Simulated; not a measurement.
# What PBE and CCSD(T) cost for CH8OSSi

CH8OSSi has 12 atoms, and is taken here as neutral and with spin multiplicity 1. A run at the CCSD(T)/def2-TZVPP level (258 basis functions) needed 2.8 min, on 4 threads of an Arm Neoverse V1.

Neighbour distances include: Si–S 2.14 Å, Si–O 1.63 Å, C–O 1.41 Å, S–H 1.34 Å. No bond of normal length joins CH6OSSi and H2, which come within 2.65 Å. The geometry need not be a minimum. Single points, run with an electronic-structure code. Each run used 4 threads of an Arm Neoverse V1.

| Method | Basis | Energy (hartree) | Correlation energy (hartree) | HOMO–LUMO gap (eV) | Wall time | Notes |
| --- | --- | --- | --- | --- | --- | --- |
| BLYP-D4 | def2-TZVPP (258 functions) | −805.89527 | – | – | 2.3 s |  |
| PBE-D4 | def2-TZVPP (258 functions) | −805.46506 | – | – | 2.3 s |  |
| B97M-V | def2-TZVPP (258 functions) | −805.73137 | – | – | 11 s |  |
| r²SCAN-D4 | def2-TZVPP (258 functions) | −805.81241 | – | – | 4.8 s |  |
| HF | STO-3G (36 functions) | −794.66614 | – | – | 0.10 s |  |
| B3LYP-D4 | def2-TZVPP (258 functions) | −805.99395 | – | – | 3.0 s |  |
| PBE0-D4 | def2-TZVPP (258 functions) | −805.53771 | – | 8.05 | 3.5 s |  |
| ωB97M-V | def2-TZVPP (258 functions) | −805.82217 | – | – | 10 s |  |
| PBE-QIDH | def2-TZVPP (258 functions) | −805.34940 | – | – | 6.5 s | 12 frozen orbitals |
| MP2 | def2-QZVPP (494 functions) | −804.79242 | −0.80532 | – | 25 s | 12 frozen orbitals |
| RPA@PBE | def2-TZVPP (258 functions) | −805.19210 | −1.28705 | – | 6.0 s | 12 frozen orbitals |
| CCSD(T) | def2-TZVPP (258 functions) | −804.79307 | −0.83282 | – | 2.8 min | 12 frozen orbitals |

With matching settings and hardware, PBE-QIDH/def2-TZVPP took about 2.8 times as long as PBE-D4/def2-TZVPP, RPA@PBE/def2-TZVPP about 2.6 times and CCSD(T)/def2-TZVPP about 73 times. No ratio to PBE-D4/def2-TZVPP is drawn for MP2/def2-QZVPP, since the runs differ in settings.

The CCSD(T)/def2-TZVPP run was launched with `dft run in.yaml --threads 4 --pin off --events-out ev --progress --plain --max-ram 9574MiB`.

Each time is the wall time of a single run on a host shared with other jobs, which makes it rough. The program was a development build of December 2026, and later builds may differ in speed. Unless noted, its times include a search for a lower state from other starts. Results belong to these settings; their convergence is not shown here.
